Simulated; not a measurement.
The cost of calculations on GaSnH6O

GaSnH6O has 9 atoms, and is taken here with a charge of +1 and with spin multiplicity 1. A run at the r²SCAN-D4/def2-SVP level (102 basis functions) finished in 1.8 s, on 2 threads of an Intel Xeon Platinum 8259CL (Cascade Lake). Every run below took under ten seconds.

Neighbour distances include: Sn–O 2.46 Å, Ga–O 1.85 Å, Sn–H 1.94 Å, Ga–H 1.53 to 1.55 Å. No bond of normal length joins GaSnH4O, H and H, which come within 0.88 Å. Single points, run with an electronic-structure code. Each one ran with 2 threads of an Intel Xeon Platinum 8259CL (Cascade Lake).

Method     Basis                     Energy (hartree)  HOMO–LUMO gap (eV)  Wall time  Notes
r²SCAN-D4  def2-SVP (102 functions)  −2217.41238       2.48                1.8 s      no search from other starts; core potential
HF         STO-3G (56 functions)     −7941.25714       –                   1.1 s

No cost ratio is given, since the runs differ in settings.

The r²SCAN-D4/def2-SVP run was launched with:
    dft run input.yaml --threads 2 --pin off --max-ram 4350MiB --events-out events.jsonl --progress --plain --runs-dir runs

Times are wall-clock times, each measured once on a shared host, where other jobs can slow it. The times of the program are those of a development build of December 2026. Unless noted, its times include a search for a lower state from other starts. The results hold for the settings shown, and need not be converged.
